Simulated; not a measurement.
# C4Cl6O4RuSi2: results and run times by method

C4Cl6O4RuSi2 has 17 atoms, and is taken here with a charge of −1 and with spin multiplicity 2. A run at the B3LYP-D4/def2-TZVP level (584 basis functions) finished in 18 s, on one NVIDIA H100 GPU and 2 threads of an AMD EPYC 7R13 (Zen 3), building on an earlier run. Every run below took under a minute.

Neighbour distances: Ru–Si 2.46 Å, Ru–C 1.95 Å, Si–Cl 2.08 Å, C–O 1.14 Å. Single points, computed with an electronic-structure code. Settings: def2-TZVP (584 functions); unrestricted; no search from other starts; density fitting; core potential. Hardware for each run: one NVIDIA H100 GPU and 2 threads of an AMD EPYC 7R13 (Zen 3).
- LDA (started from an earlier run): 16 s; energy −3874.46969 hartree
- PBE-D4 (started from an earlier run): 15 s; energy −3887.45507 hartree
- r²SCAN-D4 (started from an earlier run): 19 s; energy −3888.88639 hartree
- B3LYP-D4 (started from an earlier run): 18 s; energy −3889.44944 hartree
- PBE0-D4: 22 s; energy −3887.63245 hartree
- ωB97M-V (started from an earlier run): 28 s; energy −3888.90153 hartree

No ratio to PBE-D4 is drawn for the higher levels, because of different settings or a start from an earlier run. The highest filled level lies above zero in at least one run, where the extra charge is then held only by the finite basis.

The B3LYP-D4 run was launched with `dft run in.yaml --threads 2 --pin off --events-out ev --progress --plain --max-ram 32768MiB --backend cuda --devices 0, --max-vram 18GiB`.

Times are wall-clock times, each measured once on a shared host, where other jobs can slow it. Other jobs may have used the GPU too. The times of the program are those of a development build of December 2026. Results belong to these settings; their convergence is not shown here.
